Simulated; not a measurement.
# How long does CCSD(T) take for HfHSeCl3?

HfHSeCl3 has 6 atoms, and is taken here as neutral and with spin multiplicity 1. A run at the CCSD(T)/def2-SVP level (123 basis functions) took 23 s, on 2 threads of an Intel Xeon Platinum 8488C (Sapphire Rapids). Every run below took under a minute.

Neighbour distances: Hf–Se 2.63 Å, Hf–Cl 2.33 to 2.66 Å, Se–Cl 2.25 Å, Hf–H 1.82 Å. Single points, run with an electronic-structure code. Settings: core potential. Hardware for each run: 2 threads of an Intel Xeon Platinum 8488C (Sapphire Rapids).

| Method | Basis | Energy (hartree) | Correlation energy (hartree) | Wall time | Notes |
| --- | --- | --- | --- | --- | --- |
| MP2 | def2-TZVPP (244 functions) | −3827.81554 | −1.15444 | 14 s | 24 frozen orbitals |
| CCSD(T) | def2-SVP (123 functions) | −3826.78176 | −0.91251 | 23 s | 24 frozen orbitals |

No ratio is drawn from the two times, since the runs differ in settings.

The CCSD(T)/def2-SVP run was launched with `dft run input.yaml --threads 2 --pin off --max-ram 5220MiB --events-out events.jsonl --progress --plain --runs-dir runs`.

Times are wall-clock times, each measured once on a host shared with other jobs, which makes it rough. The times of the program are those of a development build of December 2026. Unless noted, its times include a search for a lower state from other starts. Results belong to these settings; their convergence is not shown here.
